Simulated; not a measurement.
How long does r²SCAN take for NaAlHSOBr?

NaAlHSOBr has 6 atoms, and is taken here as neutral and with spin multiplicity 1. A run at the r²SCAN-D4/def2-SVP level (102 basis functions) took 6.9 s, on 2 threads of an AMD EPYC (Zen 3). Every run below took under ten seconds.

Neighbour distances include: Al–Br 2.32 Å, Na–Br 3.17 Å, Al–S 2.19 Å, Na–Al 2.91 Å. Single points, run with an electronic-structure code. Hardware for each run: 2 threads of an AMD EPYC (Zen 3).

Method     Basis                     Energy (hartree)  Wall time  Notes
r²SCAN-D4  def2-SVP (102 functions)  −3452.34402       6.9 s      no search from other starts
HF         STO-3G (51 functions)     −3411.29794       1.2 s

No ratio is drawn from the two times, since the runs differ in settings.

The r²SCAN-D4/def2-SVP run was launched with:
    dft run input.yaml --threads 2 --pin off --max-ram 4350MiB --events-out events.jsonl --progress --plain --runs-dir runs

Each time is the wall time of a single run on a shared host, where other jobs can slow it. The program was a development build of December 2026, and later builds may differ in speed. Unless noted, its times include a search for a lower state from other starts. The results hold for the settings shown, and need not be converged.
